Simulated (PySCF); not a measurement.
# C2H4FNO: results and run times by method

C2H4FNO (SMILES C#CF.NO) has 9 atoms, and is taken here as neutral and with spin multiplicity 1. An NMR calculation at the PBE0/pcSseg-2 level (236 basis functions) needed 23 s in PySCF, on 1 thread of an Arm Neoverse V2.

Neighbour distances include: C–F 1.28 Å, N–O 1.40 Å, C–C 1.20 Å, O–H 0.97 Å. No bond of normal length joins C2HF and NH3O, which come within 2.18 Å. TDDFT calculation with polarisability, computed with PySCF 2.14.0 (with in-house routines). Settings: def2-SVPD (138 functions); density fitting. CAM-B3LYP (6 singlets and 2 triplets) took 12 s on 1 thread of an Arm Neoverse V2. Result: lowest singlet excitation 6.57 eV, HOMO–LUMO gap 9.78 eV.

The geometry is the same as above. NMR calculation with field gradients, run with PySCF 2.14.0 (with in-house routines). Settings: pcSseg-2 (236 functions); density fitting. PBE0 took 23 s on 1 thread of an Arm Neoverse V2. Result: mean C shielding 127.0 ppm, mean H shielding 27.35 ppm, HOMO–LUMO gap 7.64 eV.

Times are wall-clock times, each measured once on a shared host, where other jobs can slow it. The results hold for the settings shown, and need not be converged.
